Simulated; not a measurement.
# What HF and r²SCAN cost for CHNSe

CHNSe (SMILES C1=N[Se]1) has 4 atoms, and is taken here as neutral and with spin multiplicity 1. A run at the r²SCAN-D4/def2-SVP level (65 basis functions) needed 1.9 s, on 2 threads of an Intel Xeon at 2.5 GHz (Skylake/Cascade Lake).

Neighbour distances: N–Se 2.04 Å, C–Se 1.88 Å, C–N 1.23 Å, C–H 1.07 Å. Single points, run with an electronic-structure code. Each one ran with 2 threads of an Intel Xeon at 2.5 GHz (Skylake/Cascade Lake).
- r²SCAN-D4 (def2-SVP, 65 functions; no search from other starts): 1.9 s; energy −2494.50191 hartree
- HF (STO-3G, 29 functions): 0.47 s; energy −2465.16832 hartree

No cost ratio is given, since the runs differ in settings.

The r²SCAN-D4/def2-SVP run was launched with `dft run input.yaml --threads 2 --pin off --max-ram 4350MiB --events-out events.jsonl --progress --plain --runs-dir runs`.

Each time is the wall time of a single run on a host shared with other jobs, which makes it rough. The program was a development build of December 2026, and later builds may differ in speed. Unless noted, its times include a search for a lower state from other starts. Results belong to these settings; their convergence is not shown here.
